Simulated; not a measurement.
# What r²SCAN and CCSD(T) cost for C6H6SSi

C6H6SSi (SMILES C#CC1=C(S)[SiH2]C=C1) has 14 atoms, and is taken here as neutral and with spin multiplicity 1. A run at the CCSD(T)/def2-SVP level (150 basis functions) finished in 54 s, on 2 threads of an Intel Xeon Platinum 8259CL (Cascade Lake).

Neighbour distances include: C–S 1.74 Å, Si–C 1.87 to 1.90 Å, C–C 1.23 to 1.49 Å, S–H 1.36 Å. Single points, computed with an electronic-structure code. Each run used 2 threads of an Intel Xeon Platinum 8259CL (Cascade Lake).
- MP2 (def2-TZVPP, 354 functions; 16 frozen orbitals): 31 s; energy −918.38771 hartree, correlation energy −1.22450 hartree
- CCSD(T) (def2-SVP, 150 functions; 16 frozen orbitals): 54 s; energy −917.77353 hartree, correlation energy −1.10529 hartree

No ratio is drawn from the two times, since the runs differ in settings.

Another geometry was used too. Neighbour distances include: C–S 1.75 Å, Si–C 1.88 to 1.90 Å, C–C 1.20 to 1.46 Å, S–H 1.34 Å. Single point, computed with an electronic-structure code. Settings: def2-SVP (150 functions); no search from other starts. r²SCAN-D4 took 4.5 s on 2 threads of an Intel Xeon Platinum 8259CL (Cascade Lake). Result: energy −919.25089 hartree, HOMO–LUMO gap 2.60 eV.

The CCSD(T)/def2-SVP run was launched with `dft run input.yaml --threads 2 --pin off --max-ram 5220MiB --events-out events.jsonl --progress --plain --runs-dir runs`.

Times are wall-clock times, each measured once on a host shared with other jobs, which makes it rough. The times of the program are those of a development build of December 2026. Unless noted, its times include a search for a lower state from other starts. The results hold for the settings shown, and need not be converged.
